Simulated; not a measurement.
# How long does CCSD(T) take for C2H3AlO?

C2H3AlO (SMILES O=[C]1[CH2][AlH]1) has 7 atoms, and is taken here as neutral and with spin multiplicity 1. A run at the CCSD(T)/def2-TZVPP level (177 basis functions) took 30 s, on 2 threads of an Arm Neoverse V2. Every run below took under a minute.

Neighbour distances include: Al–C 1.98 Å, C–O 1.19 Å, C–C 1.47 Å, Al–H 1.59 Å. Single points, run with an electronic-structure code. Hardware for each run: 2 threads of an Arm Neoverse V2.

| Method | Basis | Energy (hartree) | Correlation energy (hartree) | HOMO–LUMO gap (eV) | Dipole (D) | Wall time | Notes |
| --- | --- | --- | --- | --- | --- | --- | --- |
| BLYP-D4 | def2-TZVPP (177 functions) | −395.63364 | – | 2.18 | – | 1.7 s |  |
| revPBE-D4 | def2-TZVPP (177 functions) | −395.57943 | – | 2.19 | – | 1.5 s |  |
| B97M-V | def2-TZVPP (177 functions) | −395.58038 | – | 2.58 | – | 7.5 s |  |
| r²SCAN-D4 | def2-TZVPP (177 functions) | −395.54592 | – | 2.53 | 3.24 | 4.0 s | also forces |
| CAM-B3LYP-D4 | def2-TZVPP (177 functions) | −395.58732 | – | 6.19 | – | 2.5 s |  |
| HSE06-D4 | def2-TZVPP (177 functions) | −395.35203 | – | 3.23 | – | 2.5 s |  |
| PBE0-D4 | def2-TZVPP (177 functions) | −395.36564 | – | 3.98 | – | 2.1 s |  |
| B2PLYP | def2-TZVPP (177 functions) | −395.41728 | – | – | – | 3.8 s | 8 frozen orbitals |
| MP2 | def2-QZVPP (331 functions) | −394.91762 | −0.67563 | – | – | 12 s | 8 frozen orbitals |
| RPA@PBE | def2-TZVPP (177 functions) | −395.19926 | −1.02480 | – | – | 5.5 s | 8 frozen orbitals |
| CCSD(T) | def2-TZVPP (177 functions) | −394.90921 | −0.68118 | – | – | 30 s | 8 frozen orbitals |

On like hardware and at like settings, B2PLYP/def2-TZVPP took about 2.2 times as long as BLYP-D4/def2-TZVPP, RPA@PBE/def2-TZVPP about 3.2 times and CCSD(T)/def2-TZVPP about 17 times. No ratio to BLYP-D4/def2-TZVPP is drawn for r²SCAN-D4/def2-TZVPP or MP2/def2-QZVPP, since the runs differ in settings.

The CCSD(T)/def2-TZVPP run was launched with `dft run in.yaml --threads 2 --pin off --events-out ev --progress --plain --max-ram 4352MiB`.

Each time is the wall time of a single run on a shared host, where other jobs can slow it. The times of the program are those of a development build of December 2026. Unless noted, its times include a search for a lower state from other starts. Results belong to these settings; their convergence is not shown here.
